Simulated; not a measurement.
# Timings for Si2H2Cl: PBE, B3LYP and more

Si2H2Cl has 5 atoms, and is taken here as neutral and with spin multiplicity 2. A run at the B3LYP-D4/def2-TZVPP level (154 basis functions) needed 12 s, on 2 threads of an Arm Neoverse V2. Every run below took under a minute.

Neighbour distances: Si–Si 2.14 Å, Cl–H 1.31 Å, Si–H 1.68 Å. No bond of normal length joins Si2H and HCl, which come within 2.71 Å. Single points, computed with an electronic-structure code. Settings: def2-TZVPP (154 functions); unrestricted. Hardware for each run: 2 threads of an Arm Neoverse V2.

| Method | Energy (hartree) | Wall time |
| --- | --- | --- |
| PBE-D4 | −1039.83423 | 4.9 s |
| r²SCAN-D4 | −1040.22198 | 19 s |
| B3LYP-D4 | −1040.37101 | 12 s |
| PBE0-D4 | −1039.91551 | 13 s |
| ωB97M-V | −1040.23641 | 39 s |

No ratio to PBE-D4 is drawn for the higher levels, because of searches for a lower state.

The B3LYP-D4 run was launched with `dft run in.yaml --threads 2 --pin off --events-out ev --progress --plain --max-ram 4352MiB`.

Times are wall-clock times, each measured once on a shared host, where other jobs can slow it. The times of the program are those of a development build of December 2026. Unless noted, its times include a search for a lower state from other starts. Results belong to these settings; their convergence is not shown here.
